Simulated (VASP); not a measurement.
Timings for CdInBS4: PBE and PBE0

The system is a crystal of composition CdInBS4. A run at the PBE0 level (7 atoms, 3×3×1 k mesh) finished in 9.3 min in VASP, with 1 MPI rank on an Intel Xeon Platinum 8488C (Sapphire Rapids).

Cell: 7 atoms, space group P3m1, edges of 3.767, 3.767 and 12.244 Å, angles of 90°, 90° and 120°, 21.49 Å³ per atom. Single points with forces and stress, run with VASP 6.6.1. Settings: no spin polarisation.

Method  Basis                         k mesh  Gap (eV)  Pressure (GPa)  Largest force (eV/Å)  Wall time  Hardware
PBE     PAW (B, Cd, In_d, S), 500 eV  6×6×2   none      2.2             3.607                 2.5 min    1 MPI rank, Intel Xeon
PBE0    PAW (B, Cd, In_d, S), 420 eV  3×3×1   none      −0.3            4.198                 9.3 min    1 MPI rank, Intel Xeon Platinum 8488C (Sapphire Rapids)

No ratio is drawn from the two times, since the runs differ in hardware and settings. The forces show that the atoms are well away from equilibrium. The time of PBE0 includes a first step with PBE, which took 16 s.

Each step of the PBE0 run was launched with:
    mpirun -np 1 vasp_std > vasp.out

Times are wall-clock times, each measured once on a shared host, where other jobs can slow it. The 3×3×1 mesh is coarse, and a denser one would cost more. The results hold for the settings shown, and need not be converged.
